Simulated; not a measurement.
# SiNH at 12 levels of theory: results, times and hardware

SiNH has 3 atoms, and is taken here with a charge of +1 and with spin multiplicity 4, which need not be its ground state. A run at the CCSD(T)/def2-QZVPP level (157 basis functions) finished in 17 s, on 4 threads of an AMD EPYC 7B13 (Zen 3).

Neighbour distances: Si–N 1.65 Å, Si–H 1.52 Å. Single points, run with an electronic-structure code.

| Method | Basis | Energy (hartree) | Correlation energy (hartree) | Wall time | Hardware | Notes |
| --- | --- | --- | --- | --- | --- | --- |
| PBE | cc-pVDZ (37 functions) | −344.09074 | – | 1.1 s | 1 thread, AMD EPYC 7R13 (Zen 3) | unrestricted |
| r²SCAN | cc-pVDZ (37 functions) | −344.25022 | – | 1.8 s | 1 thread, AMD EPYC 7R13 (Zen 3) | unrestricted |
| HF | cc-pVDZ (37 functions) | −343.52522 | – | 0.49 s | 1 thread, AMD EPYC 7R13 (Zen 3) | unrestricted |
| B3LYP | cc-pVDZ (37 functions) | −344.32640 | – | 0.91 s | 1 thread, AMD EPYC 7R13 (Zen 3) | unrestricted |
| PBE0 | cc-pVDZ (37 functions) | −344.12203 | – | 1.0 s | 1 thread, AMD EPYC 7R13 (Zen 3) | unrestricted |
| ωB97M-V | cc-pVDZ (37 functions) | −344.27208 | – | 3.2 s | 1 thread, AMD EPYC 7R13 (Zen 3) | unrestricted |
| B2PLYP | cc-pVDZ (37 functions) | −344.13432 | – | 1.1 s | 1 thread, AMD EPYC 7R13 (Zen 3) | 6 frozen orbitals; unrestricted |
| RPA@PBE | cc-pVDZ (37 functions) | −343.81800 | −0.31816 | 2.0 s | 1 thread, AMD EPYC 7R13 (Zen 3) | 6 frozen orbitals; unrestricted |
| CCSD(T) | cc-pVDZ (37 functions) | −343.71086 | −0.18564 | 1.8 s | 1 thread, AMD EPYC 7R13 (Zen 3) | 6 frozen orbitals; unrestricted |
| CCSD(T) | def2-QZVPP (157 functions) | −343.81103 | −0.24196 | 17 s | 4 threads, AMD EPYC 7B13 (Zen 3) | 6 frozen orbitals; unrestricted |
| CCSDT(Q) | cc-pVDZ (37 functions) | −343.71250 | −0.18727 | 9.0 s | 1 thread, AMD EPYC 7R13 (Zen 3) | 6 frozen orbitals; unrestricted |
| CCSDTQ | cc-pVDZ (37 functions) | −343.71247 | −0.18724 | 37 s | 1 × NVIDIA H100 + 2 threads, AMD EPYC 7R13 (Zen 3) | 6 frozen orbitals; unrestricted |
| full CI | 6-31G (24 functions) | −343.54686 | – | 18 s | 1 × NVIDIA H100 + 2 threads, AMD EPYC 7R13 (Zen 3) | 6 frozen orbitals; restricted open-shell |

No ratio to PBE/cc-pVDZ is drawn for the higher levels, because of different hardware or settings or searches for a lower state. CCSDTQ/cc-pVDZ lies 1.61 millihartree below CCSD(T)/cc-pVDZ. A busy host probably lengthened the run of full CI/6-31G.

The CCSD(T)/def2-QZVPP run was launched with `dft run in.yaml --threads 4 --pin off --events-out ev --progress --plain --max-ram 9574MiB`.

Times are wall-clock times, each measured once on a shared host, where other jobs can slow it. Other jobs may have used the GPU too. The times of the program are those of a development build of December 2026. Unless noted, its times include a search for a lower state from other starts. Results belong to these settings; their convergence is not shown here.
